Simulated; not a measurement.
# What LDA and CCSD(T) cost for C2H8B2OSi

C2H8B2OSi (SMILES [SiH3]B1BCCO1) has 14 atoms, and is taken here as neutral and with spin multiplicity 1. A run at the CCSD(T)/def2-TZVPP level (309 basis functions) took 20 min, on 4 threads of an Arm Neoverse V1.

Neighbour distances include: B–Si 2.02 Å, C–O 1.44 Å, B–O 1.36 Å, C–C 1.52 Å. Single points, run with an electronic-structure code. Hardware for each run: 4 threads of an Arm Neoverse V1.

| Method | Basis | Energy (hartree) | Correlation energy (hartree) | HOMO–LUMO gap (eV) | Dipole (D) | Wall time | Notes |
| --- | --- | --- | --- | --- | --- | --- | --- |
| LDA | def2-TZVPP (309 functions) | −492.48572 | – | 2.43 | – | 2.0 s |  |
| revPBE-D4 | def2-TZVPP (309 functions) | −495.42422 | – | 2.60 | – | 3.3 s |  |
| B97M-V | def2-TZVPP (309 functions) | −495.44696 | – | 3.03 | – | 15 s |  |
| r²SCAN-D4 | def2-TZVPP (309 functions) | −495.36851 | – | 2.99 | 3.04 | 7.5 s | also forces |
| HSE06-D4 | def2-TZVPP (309 functions) | −495.13237 | – | 3.92 | – | 4.9 s |  |
| PBE0-D4 | def2-TZVPP (309 functions) | −495.15191 | – | 4.71 | – | 4.7 s |  |
| ωB97X-V | def2-TZVPP (309 functions) | −495.41651 | – | 9.25 | – | 12 s |  |
| PBE-QIDH | def2-TZVPP (309 functions) | −495.02492 | – | – | – | 10 s | 10 frozen orbitals |
| MP2 | def2-QZVPP (595 functions) | −494.60314 | −0.94618 | – | – | 50 s | 10 frozen orbitals |
| RPA@PBE | def2-TZVPP (309 functions) | −495.09471 | −1.52663 | – | – | 9.0 s | 10 frozen orbitals |
| CCSD(T) | def2-TZVPP (309 functions) | −494.62413 | −0.98539 | – | – | 20 min | 10 frozen orbitals |

On like hardware and at like settings, PBE-QIDH/def2-TZVPP took about 4.9 times as long as LDA/def2-TZVPP, RPA@PBE/def2-TZVPP about 4.4 times and CCSD(T)/def2-TZVPP about 590 times. No ratio to LDA/def2-TZVPP is drawn for r²SCAN-D4/def2-TZVPP or MP2/def2-QZVPP, since the runs differ in settings.

The CCSD(T)/def2-TZVPP run was launched with `dft run in.yaml --threads 4 --pin off --events-out ev --progress --plain --max-ram 10444MiB`.

Times are wall-clock times, each measured once on a shared host, where other jobs can slow it. The times of the program are those of a development build of December 2026. Unless noted, its times include a search for a lower state from other starts. The results hold for the settings shown, and need not be converged.
